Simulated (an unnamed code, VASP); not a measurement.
# HfTiTe4 at 2 levels of theory: results, times and hardware

The system is a crystal of composition HfTiTe4. A relaxation of cell and atoms at the r²SCAN+rVV10 level (6 atoms, 6×6×4 k mesh) took 4.2 min in the unnamed code, on 2 threads of an AMD EPYC 7R13 (Zen 3).

Starting cell: 6 atoms, space group C2/m, edges of 7.539, 7.539 and 6.558 Å, angles of 115.6°, 115.6° and 29.2°, 27.11 Å³ per atom. Relaxation of cell and atoms, run with the unnamed code. Further output: fields on a grid. Settings: plane waves to 500 eV with PAW; a 6×6×4 k mesh; no spin polarisation. r²SCAN+rVV10 took 4.2 min on 2 threads of an AMD EPYC 7R13 (Zen 3). Result: relaxed volume 29.07 Å³/atom, no gap.

The cell is the same as at the start above. Single point with forces, stress and fields on a grid, run with VASP 6.6.1. Settings: plane waves to 500 eV with PAW (Hf_pv, Te, Ti_sv); a 6×6×4 k mesh; no spin polarisation; PBEsol with 1 MPI rank on a virtual AMD Turin. Result: no gap, pressure 0.0 GPa, largest force 0.017 eV/Å.

A busy host probably lengthened the run of PBEsol.

The r²SCAN+rVV10 run was launched with `dft run input.yaml --threads 2 --pin off --max-ram 18432MiB --backend cpu --events-out ev --progress --plain --runs-dir out`.

Times are wall-clock times, each measured once on a host shared with other jobs, which makes it rough. The times of the unnamed code are those of a development build of December 2026. Results belong to these settings; their convergence is not shown here.
